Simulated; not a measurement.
# The cost of calculations on Ge2Cl4

The system is a sheet of composition Ge2Cl4. A run at the r²SCAN level (6 atoms, 6×6×1 k mesh) needed 4.7 min, on 1 thread of an Intel Xeon 6975P-C (Granite Rapids). Every run below took under five minutes.

Cell: 6 atoms, edges of 5.578, 5.107 and 34.040 Å, angles of 90°. Single points with forces, stress, bands on a path, DOS, Bader charges, populations and fields on a grid, run with an electronic-structure code. Settings: a 6×6×1 k mesh; no spin polarisation. Each run used 1 thread of an Intel Xeon 6975P-C (Granite Rapids).
- LDA (plane waves to 420 eV with PAW): 2.6 min; gap 1.47 eV, largest force 0.344 eV/Å
- PBE-D3(BJ) (plane waves to 420 eV with PAW): 2.6 min; gap 1.57 eV, largest force 0.001 eV/Å
- r²SCAN (plane waves to 500 eV with PAW): 4.7 min; gap 1.79 eV, largest force 0.240 eV/Å

No ratio to PBE-D3(BJ) is drawn for r²SCAN, since the runs differ in settings.

The r²SCAN run was launched with `dft run input.yaml --threads 1 --pin off --max-ram 2560MiB --backend cpu --events-out ev --progress --plain --runs-dir out`.

Times are wall-clock times, each measured once on a host shared with other jobs, which makes it rough. The program was a development build of December 2026, and later builds may differ in speed. Gaps are read on the k mesh, which can miss the band edges. The results hold for the settings shown, and need not be converged.
